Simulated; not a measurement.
# Si2H4OClF2: results and run times by method

Si2H4OClF2 (SMILES F[Si](F)(Cl)[OH+][SiH3]) has 10 atoms, and is taken here with a charge of +1 and with spin multiplicity 1. A run at the r²SCAN-D4/def2-SVP level (116 basis functions) took 3.3 s, on 2 threads of an Arm Neoverse V1.

Neighbour distances include: Si–Cl 1.94 Å, Si–F 1.58 Å, Si–O 1.71 to 1.91 Å, Si–H 1.45 to 1.46 Å. Single points, run with an electronic-structure code. Each one ran with 2 threads of an Arm Neoverse V1.
- r²SCAN-D4 (def2-SVP, 116 functions; no search from other starts): 3.3 s; energy −1315.68968 hartree, HOMO–LUMO gap 7.34 eV
- HF (STO-3G, 46 functions): 0.24 s; energy −1298.00667 hartree

No ratio is drawn from the two times, since the runs differ in settings.

The r²SCAN-D4/def2-SVP run was launched with `dft run input.yaml --threads 2 --pin off --max-ram 4350MiB --events-out events.jsonl --progress --plain --runs-dir runs`.

Each time is the wall time of a single run on a host shared with other jobs, which makes it rough. The program was a development build of December 2026, and later builds may differ in speed. Unless noted, its times include a search for a lower state from other starts. The results hold for the settings shown, and need not be converged.
